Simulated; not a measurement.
# CH5LiOSi2 at 2 levels of theory: results, times and hardware

CH5LiOSi2 has 10 atoms, and is taken here as neutral and with spin multiplicity 1. A run at the r²SCAN-D4/def2-SVP level (98 basis functions) finished in 2.0 s, on 2 threads of an Arm Neoverse V2. Every run below took under ten seconds.

Neighbour distances include: Si–O 1.57 Å, Si–C 1.86 to 1.94 Å, Li–Si 2.55 Å, Li–O 1.72 Å. Single points, run with an electronic-structure code. Hardware for each run: 2 threads of an Arm Neoverse V2.
- r²SCAN-D4 (def2-SVP, 98 functions; no search from other starts): 2.0 s; energy −702.48638 hartree
- HF (STO-3G, 38 functions): 0.16 s; energy −692.72865 hartree

No ratio is drawn from the two times, since the runs differ in settings.

The r²SCAN-D4/def2-SVP run was launched with `dft run input.yaml --threads 2 --pin off --max-ram 4350MiB --events-out events.jsonl --progress --plain --runs-dir runs`.

Each time is the wall time of a single run on a host shared with other jobs, which makes it rough. The program was a development build of December 2026, and later builds may differ in speed. Unless noted, its times include a search for a lower state from other starts. Results belong to these settings; their convergence is not shown here.
